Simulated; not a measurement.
# The cost of calculations on C6H3ClO

C6H3ClO (SMILES C#Cc1cc(Cl)co1) has 11 atoms, and is taken here as neutral and with spin multiplicity 1. A run at the CCSD(T)/def2-SVP level (131 basis functions) needed 19 s, on 4 threads of an Arm Neoverse V1.

Neighbour distances: C–Cl 1.72 Å, C–O 1.36 to 1.38 Å, C–C 1.23 to 1.43 Å, C–H 1.08 to 1.09 Å. Single points, computed with an electronic-structure code. Each one ran with 4 threads of an Arm Neoverse V1.

| Method | Basis | Energy (hartree) | Correlation energy (hartree) | Wall time | Notes |
| --- | --- | --- | --- | --- | --- |
| MP2 | def2-TZVPP (301 functions) | −764.67597 | −1.34532 | 7.8 s | 12 frozen orbitals |
| CCSD(T) | def2-SVP (131 functions) | −763.99311 | −1.16564 | 19 s | 12 frozen orbitals |

No ratio is drawn from the two times, since the runs differ in settings.

Another geometry was used too. Neighbour distances: C–Cl 1.71 Å, C–O 1.34 to 1.35 Å, C–C 1.20 to 1.41 Å, C–H 1.05 to 1.07 Å. Single point, run with an electronic-structure code. Settings: def2-SVP (131 functions); no search from other starts. r²SCAN-D4 took 3.6 s on 2 threads of an Arm Neoverse V2. Result: energy −765.19569 hartree, HOMO–LUMO gap 4.07 eV.

The CCSD(T)/def2-SVP run was launched with `dft run input.yaml --threads 4 --pin off --max-ram 7830MiB --events-out events.jsonl --progress --plain --runs-dir runs`.

Times are wall-clock times, each measured once on a shared host, where other jobs can slow it. The times of the program are those of a development build of December 2026. Unless noted, its times include a search for a lower state from other starts. The results hold for the settings shown, and need not be converged.
